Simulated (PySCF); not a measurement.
# C15H12N2O at 3 levels of theory: results, times and hardware

C15H12N2O (SMILES O=C1CC(c2ccccc2)=Nc2ccccc2N1) has 30 atoms, and is taken here as neutral and with spin multiplicity 1. An NMR calculation at the B3LYP/pcSseg-1 level (366 basis functions) needed 3.9 min in PySCF, on 1 thread of an Intel Xeon at 2.3 GHz.

Neighbour distances include: C–O 1.21 Å, C–N 1.27 to 1.40 Å, C–C 1.38 to 1.51 Å, N–H 1.01 Å. NMR calculations, run with PySCF 2.14.0 (with in-house routines). Settings: pcSseg-1 (366 functions); density fitting. Hardware for each run: 1 thread of an Intel Xeon at 2.3 GHz.
- PBE: 4.9 min; mean C shielding 52.6 ppm, mean H shielding 24.72 ppm, HOMO–LUMO gap 2.91 eV
- B3LYP: 3.9 min; mean C shielding 48.7 ppm, mean H shielding 24.93 ppm, HOMO–LUMO gap 4.34 eV
- PBE0: 3.6 min; mean C shielding 54.4 ppm, mean H shielding 24.69 ppm, HOMO–LUMO gap 4.70 eV

At the same numerical settings on the same kind of machine, PBE0 took about 0.74 times as long as PBE. A ratio under one can come from fewer iterations or a quieter host. No ratio to PBE is drawn for B3LYP, because of possibly different loads on the hosts.

Times are wall-clock times, each measured once on a host shared with other jobs, which makes it rough. The results hold for the settings shown, and need not be converged.
